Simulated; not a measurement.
# The cost of calculations on B7N7

B7N7 has 14 atoms, and is taken here with a charge of −1 and with spin multiplicity 2. A run at the PBE0-D4/def2-TZVP level (434 basis functions) needed 2.4 min, on 4 threads of an Intel Xeon Platinum 8488C (Sapphire Rapids). Every run below took under five minutes.

Neighbour distances: B–N 1.33 Å. Single points, run with an electronic-structure code. Settings: def2-TZVP (434 functions); unrestricted; no search from other starts. Hardware for each run: 4 threads of an Intel Xeon Platinum 8488C (Sapphire Rapids).

| Method | Energy (hartree) | Wall time | Notes |
| --- | --- | --- | --- |
| PBE-D4 | −557.15121 | 83 s | started from an earlier run |
| PBE0-D4 | −557.16463 | 2.4 min |  |
| r²SCANh-D4 | −557.49904 | 70 s | started from an earlier run |

No ratio to PBE-D4 is drawn for PBE0-D4 or r²SCANh-D4, because of different settings or a start from an earlier run. The highest filled level lies above zero in at least one run, where the extra charge is then held only by the finite basis.

The PBE0-D4 run was launched with `dft run in.yaml --threads 4 --pin off --events-out ev --progress --plain --max-ram 6963MiB`.

Times are wall-clock times, each measured once on a shared host, where other jobs can slow it. The times of the program are those of a development build of December 2026. The results hold for the settings shown, and need not be converged.
